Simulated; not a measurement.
# What r²SCAN and CCSD(T) cost for C3HBrClNO

C3HBrClNO (SMILES Clc1nc(Br)co1) has 8 atoms, and is taken here as neutral and with spin multiplicity 1. A run at the CCSD(T)/def2-SVP level (125 basis functions) needed 59 s, on 2 threads of an Intel Xeon at 2.5 GHz (Skylake/Cascade Lake).

Neighbour distances include: C–Br 1.86 Å, C–Cl 1.69 Å, C–O 1.35 to 1.37 Å, C–N 1.29 to 1.37 Å. Single points, run with an electronic-structure code. Hardware for each run: 2 threads of an Intel Xeon at 2.5 GHz (Skylake/Cascade Lake).
- MP2 (def2-TZVPP, 259 functions; 19 frozen orbitals): 31 s; energy −3276.82936 hartree, correlation energy −1.35448 hartree
- CCSD(T) (def2-SVP, 125 functions; 19 frozen orbitals): 59 s; energy −3275.86518 hartree, correlation energy −1.15078 hartree

No ratio is drawn from the two times, since the runs differ in settings.

Another geometry was used too. Neighbour distances include: C–Br 1.85 Å, C–Cl 1.68 Å, C–O 1.34 to 1.35 Å, C–N 1.29 to 1.37 Å. Single point, run with an electronic-structure code. Settings: def2-SVP (125 functions); no search from other starts. r²SCAN-D4 took 4.8 s on 2 threads of an Intel Xeon at 2.5 GHz (Skylake/Cascade Lake). Result: energy −3278.41741 hartree, HOMO–LUMO gap 4.82 eV.

The CCSD(T)/def2-SVP run was launched with `dft run input.yaml --threads 2 --pin off --max-ram 5220MiB --events-out events.jsonl --progress --plain --runs-dir runs`.

Each time is the wall time of a single run on a host shared with other jobs, which makes it rough. The program was a development build of December 2026, and later builds may differ in speed. Unless noted, its times include a search for a lower state from other starts. Results belong to these settings; their convergence is not shown here.
